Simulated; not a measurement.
# Timings for ZrH4S4: LDA, CCSD(T) and more

ZrH4S4 (SMILES [SH][Zr]([SH])([SH])[SH]) has 9 atoms, and is taken here as neutral and with spin multiplicity 1. A run at the CCSD(T)/def2-TZVPP level (280 basis functions) took 7.0 s, on one NVIDIA H100 GPU and 2 threads of an AMD EPYC 7R13 (Zen 3). Every run below took under a minute.

Neighbour distances: Zr–S 2.42 Å, S–H 1.35 Å. Single points, computed with an electronic-structure code. Settings: core potential. Hardware for each run: one NVIDIA H100 GPU and 2 threads of an AMD EPYC 7R13 (Zen 3).

| Method | Basis | Energy (hartree) | Correlation energy (hartree) | HOMO–LUMO gap (eV) | Wall time | Notes |
| --- | --- | --- | --- | --- | --- | --- |
| LDA | def2-TZVPP (280 functions) | −1636.87698 | – | 3.42 | 4.8 s |  |
| revPBE-D4 | def2-TZVPP (280 functions) | −1642.26238 | – | 3.51 | 6.5 s |  |
| B97M-V | def2-TZVPP (280 functions) | −1642.09840 | – | 4.03 | 11 s |  |
| r²SCAN-D4 | def2-TZVPP (280 functions) | −1642.40989 | – | 3.92 | 8.0 s | also forces |
| CAM-B3LYP-D4 | def2-TZVPP (280 functions) | −1642.48642 | – | 7.81 | 7.5 s |  |
| HSE06-D4 | def2-TZVPP (280 functions) | −1641.89498 | – | 4.68 | 6.5 s |  |
| PBE0-D4 | def2-TZVPP (280 functions) | −1641.92590 | – | 5.45 | 9.0 s |  |
| PBE-QIDH | def2-TZVPP (280 functions) | −1641.51670 | – | – | 8.0 s | 20 frozen orbitals |
| MP2 | def2-QZVPP (481 functions) | −1640.47402 | −1.18789 | – | 8.0 s | 20 frozen orbitals |
| RPA@PBE | def2-TZVPP (280 functions) | −1640.90798 | −1.75594 | – | 7.5 s | 20 frozen orbitals |
| CCSD(T) | def2-TZVPP (280 functions) | −1640.42866 | −1.19120 | – | 7.0 s | 20 frozen orbitals |

No ratio to LDA/def2-TZVPP is drawn for the higher levels, because of different settings or a GPU on a shared host.

The CCSD(T)/def2-TZVPP run was launched with `dft run in.yaml --threads 2 --pin off --events-out ev --progress --plain --max-ram 32768MiB --backend cuda --devices 0, --max-vram 18GiB`.

Times are wall-clock times, each measured once on a shared host, where other jobs can slow it. Other jobs may have used the GPU too. The program was a development build of December 2026, and later builds may differ in speed. Unless noted, its times include a search for a lower state from other starts. Results belong to these settings; their convergence is not shown here.
